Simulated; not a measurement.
# What PBE and HSE06 cost for In20AlC3As20H9

The system is a slab of composition In20AlC3As20H9. A run at the HSE06-D3(BJ) level (53 atoms, 2×2×1 k mesh) needed 50 s, on one NVIDIA H100 GPU and 4 threads of an AMD EPYC 7R13 (Zen 3).

Cell: 53 atoms, edges of 8.567, 12.116 and 24.067 Å, angles of 90°. Single points, computed with an electronic-structure code. Settings: a 2×2×1 k mesh; no spin polarisation. Each run used one NVIDIA H100 GPU and 4 threads of an AMD EPYC 7R13 (Zen 3).
- LDA (plane waves to 420 eV with PAW; also forces): 3.5 s; gap 0.22 eV, largest force 1.349 eV/Å
- PBE (plane waves to 420 eV with PAW; also forces): 3.3 s; gap 0.33 eV, largest force 1.159 eV/Å
- r²SCAN (plane waves to 500 eV with PAW; also forces): 6.3 s; gap 0.57 eV, largest force 1.275 eV/Å
- HSE06-D3(BJ) (plane waves to 420 eV with PAW): 50 s; gap 0.85 eV

No ratio to PBE is drawn for r²SCAN or HSE06-D3(BJ), since the runs differ in settings. The gap is 0.52 eV wider with HSE06-D3(BJ) than with PBE. The forces show that the atoms are well away from equilibrium.

Each time is the wall time of a single run on a host shared with other jobs, which makes it rough. Other jobs may have used the GPU too. The times of the program are those of a development build of December 2026. Gaps lie between the cell's highest filled and lowest empty level on the k mesh. Results belong to these settings; their convergence is not shown here.
